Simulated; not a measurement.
# How long does CCSD(T) take for SiH3F3?

SiH3F3 has 7 atoms, and is taken here as neutral and with spin multiplicity 1. A run at the CCSD(T)/def2-TZVPP level (177 basis functions) took 61 s, on 2 threads of an Arm Neoverse V1. Every run below took under five minutes.

Neighbour distances: Si–F 1.57 Å, Si–H 1.46 Å, H–H 0.75 Å. No bond of normal length joins SiHF3 and H2, which come within 3.04 Å. Single points, computed with an electronic-structure code. Hardware for each run: 2 threads of an Arm Neoverse V1.

| Method | Basis | Energy (hartree) | Correlation energy (hartree) | HOMO–LUMO gap (eV) | Wall time | Notes |
| --- | --- | --- | --- | --- | --- | --- |
| BLYP-D4 | def2-TZVPP (177 functions) | −591.13068 | – | – | 1.6 s |  |
| PBE-D4 | def2-TZVPP (177 functions) | −590.70816 | – | – | 1.7 s |  |
| B97M-V | def2-TZVPP (177 functions) | −590.96789 | – | – | 8.5 s |  |
| r²SCAN-D4 | def2-TZVPP (177 functions) | −591.00441 | – | – | 3.1 s |  |
| HF | STO-3G (27 functions) | −581.47273 | – | – | 0.10 s |  |
| B3LYP-D4 | def2-TZVPP (177 functions) | −591.18403 | – | – | 2.3 s |  |
| PBE0-D4 | def2-TZVPP (177 functions) | −590.73901 | – | 12.16 | 2.1 s |  |
| ωB97M-V | def2-TZVPP (177 functions) | −591.05281 | – | – | 8.0 s |  |
| PBE-QIDH | def2-TZVPP (177 functions) | −590.62776 | – | – | 3.8 s | 8 frozen orbitals |
| MP2 | def2-QZVPP (331 functions) | −590.33832 | −0.98035 | – | 12 s | 8 frozen orbitals |
| RPA@PBE | def2-TZVPP (177 functions) | −590.65550 | −1.37803 | – | 3.7 s | 8 frozen orbitals |
| CCSD(T) | def2-TZVPP (177 functions) | −590.26702 | −0.93439 | – | 61 s | 8 frozen orbitals |

On like hardware and at like settings, PBE-QIDH/def2-TZVPP took about 2.2 times as long as PBE-D4/def2-TZVPP, RPA@PBE/def2-TZVPP about 2.2 times and CCSD(T)/def2-TZVPP about 36 times. No ratio to PBE-D4/def2-TZVPP is drawn for MP2/def2-QZVPP, since the runs differ in settings.

The CCSD(T)/def2-TZVPP run was launched with `dft run in.yaml --threads 2 --pin off --events-out ev --progress --plain --max-ram 4352MiB`.

Times are wall-clock times, each measured once on a shared host, where other jobs can slow it. The program was a development build of December 2026, and later builds may differ in speed. Unless noted, its times include a search for a lower state from other starts. Results belong to these settings; their convergence is not shown here.
